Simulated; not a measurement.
# How long does CCSD(T) take for C3H4F?

C3H4F (SMILES [CH2]C(=C)F) has 8 atoms, and is taken here as neutral and with spin multiplicity 2. A run at the CCSD(T)/def2-SVP level (76 basis functions) finished in 35 s, on 1 thread of an AMD EPYC (Zen 3).

Neighbour distances: C–F 1.36 Å, C–C 1.38 Å, C–H 1.08 Å. Single points, computed with an electronic-structure code. Settings: unrestricted. Each one ran with 1 thread of an AMD EPYC (Zen 3).
- PBE0 (def2-TZVPD, 187 functions; also forces): 24 s; energy −216.34786 hartree, dipole 1.57 D
- MP2 (def2-TZVPP, 180 functions; 4 frozen orbitals): 14 s; energy −216.10521 hartree, correlation energy −0.69296 hartree
- CCSD(T) (def2-SVP, 76 functions; 4 frozen orbitals): 35 s; energy −215.76401 hartree, correlation energy −0.60724 hartree

No ratio to PBE0/def2-TZVPD is drawn for MP2/def2-TZVPP or CCSD(T)/def2-SVP, since the runs differ in settings. ⟨S²⟩ of the unrestricted determinant reaches 0.96, against 0.75 for a pure spin state.

Another geometry was used too. Neighbour distances: C–F 1.36 Å, C–C 1.37 Å, C–H 1.07 Å. Single point, run with an electronic-structure code. Settings: def2-SVP (76 functions); unrestricted; no search from other starts. r²SCAN-D4 took 6.6 s on 1 thread of an AMD EPYC (Zen 3). Result: energy −216.22104 hartree.

The CCSD(T)/def2-SVP run was launched with `dft run input.yaml --threads 1 --pin off --max-ram 2610MiB --events-out events.jsonl --progress --plain --runs-dir runs`.

Times are wall-clock times, each measured once on a shared host, where other jobs can slow it. The program was a development build of December 2026, and later builds may differ in speed. Unless noted, its times include a search for a lower state from other starts. Results belong to these settings; their convergence is not shown here.
